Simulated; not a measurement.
# Ge6H8: results and run times by method

Ge6H8 has 14 atoms, and is taken here with a charge of −1 and with spin multiplicity 2. A run at the PBE0-D4/def2-TZVPD level (396 basis functions) finished in 89 s, on 4 threads of an Intel Xeon Platinum 8259CL (Cascade Lake).

Neighbour distances: Ge–Ge 2.39 to 2.62 Å, Ge–H 1.54 to 1.60 Å. Single points, run with an electronic-structure code. Settings: def2-TZVPD (396 functions); unrestricted; no search from other starts. Each one ran with 4 threads of an Intel Xeon Platinum 8259CL (Cascade Lake).

| Method | Energy (hartree) | Wall time | Notes |
| --- | --- | --- | --- |
| LDA | −12447.94260 | 15 s | started from an earlier run |
| PBE-D4 | −12465.04305 | 26 s | started from an earlier run |
| PBE0-D4 | −12465.36144 | 89 s |  |

No ratio to PBE-D4 is drawn for PBE0-D4, since the runs differ in settings. The highest filled level lies above zero in at least one run, where the extra charge is then held only by the finite basis.

The PBE0-D4 run was launched with `dft run in.yaml --threads 4 --pin off --events-out ev --progress --plain --max-ram 8704MiB`.

Each time is the wall time of a single run on a host shared with other jobs, which makes it rough. The times of the program are those of a development build of December 2026. Results belong to these settings; their convergence is not shown here.
